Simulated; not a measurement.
# Cd4P: results and run times by method

The system is a crystal of composition Cd4P. A run at the r²SCAN level (10 atoms, 6×6×6 k mesh) took 44 s, on 1 thread of an Intel Xeon Platinum 8375C (Ice Lake). Every run below took under a minute.

Cell: 10 atoms, space group Fd-3m, edges of 7.085 Å, angles of 60°, 25.14 Å³ per atom. Single points with forces and stress, run with an electronic-structure code. Settings: no spin polarisation. Each run used 1 thread of an Intel Xeon Platinum 8375C (Ice Lake).

| Method | Basis | k mesh | Gap (eV) | Pressure (GPa) | Largest force (eV/Å) | Wall time |
| --- | --- | --- | --- | --- | --- | --- |
| PBE | PAW, 420 eV | 4×4×4 | none | 0.1 | 0.019 | 11 s |
| r²SCAN | PAW, 500 eV | 6×6×6 | none | −1.6 | 0.100 | 44 s |

No cost ratio is given, since the runs differ in settings.

The r²SCAN run was launched with `dft run input.yaml --threads 1 --pin off --max-ram 2560MiB --backend cpu --events-out ev --progress --plain --runs-dir out`.

Each time is the wall time of a single run on a shared host, where other jobs can slow it. The program was a development build of December 2026, and later builds may differ in speed. Results belong to these settings; their convergence is not shown here.
